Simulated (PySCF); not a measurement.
# C8H12 at 3 levels of theory: results, times and hardware

C8H12 (SMILES C=CCC1C=C(C)C1) has 20 atoms, and is taken here as neutral and with spin multiplicity 1. An NMR calculation at the PBE0/pcSseg-1 level (196 basis functions) needed 29 s in PySCF, on 1 thread of an Arm Neoverse V1. Every run below took under a minute.

Neighbour distances: C–C 1.32 to 1.55 Å, C–H 1.08 to 1.09 Å. NMR calculations, run with PySCF 2.14.0 (with in-house routines). Settings: density fitting. Each run used 1 thread of an Arm Neoverse V1.

| Method | Basis | Mean C shielding (ppm) | Mean H shielding (ppm) | HOMO–LUMO gap (eV) | Wall time | Notes |
| --- | --- | --- | --- | --- | --- | --- |
| LDA | IGLO-II (248 functions) | 92.2 | 28.26 | 4.97 | 45 s |  |
| PBE0 | pcSseg-1 (196 functions) | 98.0 | 28.41 | 7.25 | 29 s | also field gradients |
| ωB97X | pcSseg-1 (196 functions) | 101.1 | 28.55 | 11.78 | 37 s |  |

No ratio to LDA/IGLO-II is drawn for PBE0/pcSseg-1 or ωB97X/pcSseg-1, since the runs differ in settings.

Each time is the wall time of a single run on a host shared with other jobs, which makes it rough. Results belong to these settings; their convergence is not shown here.
